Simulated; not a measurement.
GaNHOCl: results and run times by method

GaNHOCl has 5 atoms, and is taken here as neutral and with spin multiplicity 1. A run at the r²SCAN-D4/def2-SVP level (83 basis functions) needed 2.5 s, on 1 thread of an Arm Neoverse V1. Every run below took under ten seconds.

Neighbour distances: Ga–Cl 2.14 Å, Ga–N 2.17 Å, N–O 1.25 Å, N–H 1.06 Å. Single points, run with an electronic-structure code. Each run used 1 thread of an Arm Neoverse V1.

Method     Basis                    Energy (hartree)  Wall time  Notes
r²SCAN-D4  def2-SVP (83 functions)  −2514.99277       2.5 s      no search from other starts
HF         STO-3G (38 functions)    −2483.52349       0.77 s

No ratio is drawn from the two times, since the runs differ in settings.

The r²SCAN-D4/def2-SVP run was launched with:
    dft run input.yaml --threads 1 --pin off --max-ram 2610MiB --events-out events.jsonl --progress --plain --runs-dir runs

Each time is the wall time of a single run on a host shared with other jobs, which makes it rough. The times of the program are those of a development build of December 2026. Unless noted, its times include a search for a lower state from other starts. The results hold for the settings shown, and need not be converged.
